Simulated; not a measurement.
# The cost of calculations on C3H5NS

C3H5NS (SMILES C1=NCCS1) has 10 atoms, and is taken here as neutral and with spin multiplicity 1. A run at the CCSD(T)/def2-TZVPP level (236 basis functions) finished in 1.7 min, on 4 threads of an Arm Neoverse V1. Every run below took under five minutes.

Neighbour distances: C–S 1.76 to 1.81 Å, C–N 1.26 to 1.45 Å, C–C 1.53 Å, C–H 1.09 to 1.10 Å. Single points, run with an electronic-structure code. Hardware for each run: 4 threads of an Arm Neoverse V1.

| Method | Basis | Energy (hartree) | Correlation energy (hartree) | HOMO–LUMO gap (eV) | Dipole (D) | Wall time | Notes |
| --- | --- | --- | --- | --- | --- | --- | --- |
| PBE-D4 | def2-TZVPP (236 functions) | −569.95641 | – | 4.24 | 1.46 | 2.3 s | also forces |
| r²SCAN-D4 | def2-TZVPP (236 functions) | −570.20948 | – | 4.64 | 1.49 | 4.5 s | also forces |
| PBE0-D4 | def2-TZVPP (236 functions) | −569.99961 | – | 6.41 | – | 2.6 s |  |
| ωB97M-V | def2-TZVPP (236 functions) | −570.24049 | – | 10.74 | 1.47 | 10 s | also forces |
| ωB97X-V | def2-TZVPP (236 functions) | −570.22331 | – | 10.97 | – | 7.0 s |  |
| B2PLYP | def2-TZVPP (236 functions) | −570.05771 | – | – | – | 4.8 s | 9 frozen orbitals |
| MP2 | def2-QZVPP (448 functions) | −569.49724 | −0.92743 | – | – | 21 s | 9 frozen orbitals |
| CCSD(T) | def2-TZVPP (236 functions) | −569.49731 | −0.94642 | – | – | 1.7 min | 9 frozen orbitals |

With matching settings and hardware, r²SCAN-D4/def2-TZVPP took about 2.0 times as long as PBE-D4/def2-TZVPP, and ωB97M-V/def2-TZVPP about 4.3 times. No ratio to PBE-D4/def2-TZVPP is drawn for the other higher levels, since the runs differ in settings.

The CCSD(T)/def2-TZVPP run was launched with `dft run in.yaml --threads 4 --pin off --events-out ev --progress --plain --max-ram 10444MiB`.

Times are wall-clock times, each measured once on a host shared with other jobs, which makes it rough. The program was a development build of December 2026, and later builds may differ in speed. Unless noted, its times include a search for a lower state from other starts. The results hold for the settings shown, and need not be converged.
